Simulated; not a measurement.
# Timings for Ge2Si: PBE, CCSDTQ and more

Ge2Si has 3 atoms, and is taken here as neutral and with spin multiplicity 1. A run at the CCSDTQ/cc-pVDZ level (72 basis functions) took 48 s, on one NVIDIA H100 GPU and 2 threads of an AMD EPYC 7R13 (Zen 3). Every run below took under five minutes.

Neighbour distances: Ge–Ge 2.30 Å, Ge–Si 2.23 Å. Single points, run with an electronic-structure code.

| Method | Basis | Energy (hartree) | Correlation energy (hartree) | Dipole (D) | Wall time | Hardware | Notes |
| --- | --- | --- | --- | --- | --- | --- | --- |
| PBE | cc-pVTZ (120 functions) | −4442.76582 | – | – | 24 s | 1 thread, AMD EPYC 7R13 (Zen 3) | unrestricted |
| B97M-V | cc-pVTZ (120 functions) | −4442.66831 | – | – | 70 s | 1 thread, AMD EPYC 7R13 (Zen 3) | unrestricted |
| r²SCAN | cc-pVTZ (120 functions) | −4443.48055 | – | 0.39 | 95 s | 1 thread, AMD EPYC 7R13 (Zen 3) | unrestricted; also forces |
| HF | cc-pVTZ (120 functions) | −4439.68488 | – | – | 58 s | 1 thread, AMD EPYC 7R13 (Zen 3) | unrestricted |
| B3LYP | cc-pVTZ (120 functions) | −4443.63820 | – | – | 14 s | 1 thread, AMD EPYC 7R13 (Zen 3) | unrestricted |
| PBE0 | cc-pVTZ (120 functions) | −4442.88255 | – | 0.44 | 34 s | 1 thread, AMD EPYC 7R13 (Zen 3) | unrestricted; also forces |
| ωB97M-V | cc-pVTZ (120 functions) | −4443.28016 | – | 0.41 | 52 s | 1 thread, AMD EPYC 7R13 (Zen 3) | unrestricted; also forces |
| B2PLYP | cc-pVTZ (120 functions) | −4442.58695 | – | – | 45 s | 1 thread, AMD EPYC 7R13 (Zen 3) | 33 frozen orbitals; unrestricted |
| RPA@PBE | cc-pVTZ (120 functions) | −4440.14298 | −0.52171 | – | 32 s | 1 thread, AMD EPYC 7R13 (Zen 3) | 33 frozen orbitals; unrestricted |
| CCSD(T) | cc-pVTZ (120 functions) | −4440.01645 | −0.34133 | – | 24 s | 1 thread, AMD EPYC 7R13 (Zen 3) | 33 frozen orbitals; also forces |
| CCSDT(Q) | cc-pVTZ (120 functions) | −4440.02085 | −0.34573 | – | 11 s | 1 × NVIDIA H100 + 2 threads, AMD EPYC 7R13 (Zen 3) | 33 frozen orbitals |
| CCSDTQ | cc-pVDZ (72 functions) | −4439.81926 | −0.29390 | – | 48 s | 1 × NVIDIA H100 + 2 threads, AMD EPYC 7R13 (Zen 3) | 33 frozen orbitals |

No ratio to PBE/cc-pVTZ is drawn for the higher levels, because of different hardware or settings or searches for a lower state. ⟨S²⟩ of the unrestricted determinant reaches 1.07, against 0.00 for a pure spin state. CCSDT(Q)/cc-pVTZ lies 4.40 millihartree below CCSD(T)/cc-pVTZ.

The CCSDTQ/cc-pVDZ run was launched with `dft run in.yaml --threads 2 --pin off --events-out ev --progress --plain --max-ram 16896MiB --backend cuda --devices 0, --max-vram 18GiB`.

Each time is the wall time of a single run on a shared host, where other jobs can slow it. Other jobs may have used the GPU too. The program was a development build of December 2026, and later builds may differ in speed. Unless noted, its times include a search for a lower state from other starts. Results belong to these settings; their convergence is not shown here.
